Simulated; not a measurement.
Timings for ScInTeSe: PBE and r²SCAN

The system is a crystal of composition ScInTeSe. A run at the r²SCAN level (8 atoms, 12×12×2 k mesh) finished in 2.3 min, on 1 thread of an Intel Xeon at 2.7 GHz. Every run below took under five minutes.

Cell: 8 atoms, space group P-6m2, edges of 4.062, 4.062 and 15.872 Å, angles of 90°, 90° and 120°, 28.35 Å³ per atom. Single points with forces and stress, computed with an electronic-structure code. Settings: no spin polarisation. Each run used 1 thread of an Intel Xeon at 2.7 GHz.

Method  Basis        k mesh   Gap (eV)  Pressure (GPa)  Largest force (eV/Å)  Wall time
PBE     PAW, 420 eV  6×6×2    none      0.0             0.011                 19 s
r²SCAN  PAW, 500 eV  12×12×2  0.08      −0.5            0.057                 2.3 min

No cost ratio is given, since the runs differ in settings.

The r²SCAN run was launched with:
    dft run input.yaml --threads 1 --pin off --max-ram 2560MiB --backend cpu --events-out ev --progress --plain --runs-dir out

Each time is the wall time of a single run on a shared host, where other jobs can slow it. The times of the program are those of a development build of December 2026. Gaps are read on the k mesh, which can miss the band edges. Results belong to these settings; their convergence is not shown here.
